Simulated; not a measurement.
# How long does CCSD(T) take for C2H6CdFN?

C2H6CdFN (SMILES C[N](C)[Cd][F]) has 11 atoms, and is taken here as neutral and with spin multiplicity 3, which need not be its ground state. A run at the CCSD(T)/def2-SVP level (117 basis functions) took 3.5 min, on 2 threads of an Arm Neoverse V1.

Neighbour distances: Cd–F 2.05 Å, Cd–N 2.42 Å, C–N 1.43 Å, C–H 1.10 to 1.11 Å. Single points, computed with an electronic-structure code. Settings: unrestricted; core potential. Each run used 2 threads of an Arm Neoverse V1.

| Method | Basis | Energy (hartree) | Correlation energy (hartree) | Wall time | Notes |
| --- | --- | --- | --- | --- | --- |
| MP2 | def2-TZVPP (264 functions) | −401.52478 | −1.48106 | 17 s | 4 frozen orbitals |
| CCSD(T) | def2-SVP (117 functions) | −400.76065 | −1.03108 | 3.5 min | 4 frozen orbitals |

No cost ratio is given, since the runs differ in settings.

Another geometry was used too. Neighbour distances: Cd–F 1.93 Å, Cd–N 2.00 Å, C–N 1.44 Å, C–H 1.10 to 1.11 Å. Single point, computed with an electronic-structure code. Settings: def2-TZVPD (245 functions); unrestricted; core potential. PBE0 took 18 s on 2 threads of an Arm Neoverse V1. Result: energy −401.89608 hartree.

The CCSD(T)/def2-SVP run was launched with `dft run input.yaml --threads 2 --pin off --max-ram 5220MiB --events-out events.jsonl --progress --plain --runs-dir runs`.

Times are wall-clock times, each measured once on a host shared with other jobs, which makes it rough. The times of the program are those of a development build of December 2026. Unless noted, its times include a search for a lower state from other starts. Results belong to these settings; their convergence is not shown here.
